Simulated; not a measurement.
# Timings for CH3FIn: PBE, CCSD(T) and more

CH3FIn has 6 atoms, and is taken here with a charge of −1 and with spin multiplicity 1. A run at the CCSD(T)/def2-TZVPPD level (184 basis functions) needed 75 s, on 2 threads of an Arm Neoverse V2. Every run below took under five minutes.

Neighbour distances: In–C 2.05 Å, F–H 0.97 Å, C–H 1.09 Å. No bond of normal length joins CH2In and HF, which come within 2.44 Å. Single points, run with an electronic-structure code. Settings: def2-TZVPPD (184 functions); core potential. Hardware for each run: 2 threads of an Arm Neoverse V2.
- PBE-D4: 1.8 s; energy −329.80481 hartree
- r²SCAN-D4: 3.5 s; energy −329.94554 hartree
- B3LYP-D4: 2.6 s; energy −330.02853 hartree
- PBE0-D4: 2.2 s; energy −329.79815 hartree, HOMO–LUMO gap 2.95 eV
- ωB97M-V: 8.0 s; energy −329.83561 hartree
- CCSD(T) (6 frozen orbitals): 75 s; energy −329.06281 hartree, correlation energy −0.78907 hartree

At the same numerical settings on the same kind of machine, r²SCAN-D4 took about 2.0 times as long as PBE-D4, ωB97M-V about 4.6 times and CCSD(T) about 43 times.

The CCSD(T) run was launched with `dft run in.yaml --threads 2 --pin off --events-out ev --progress --plain --max-ram 4352MiB`.

Times are wall-clock times, each measured once on a shared host, where other jobs can slow it. The program was a development build of December 2026, and later builds may differ in speed. Unless noted, its times include a search for a lower state from other starts. The results hold for the settings shown, and need not be converged.
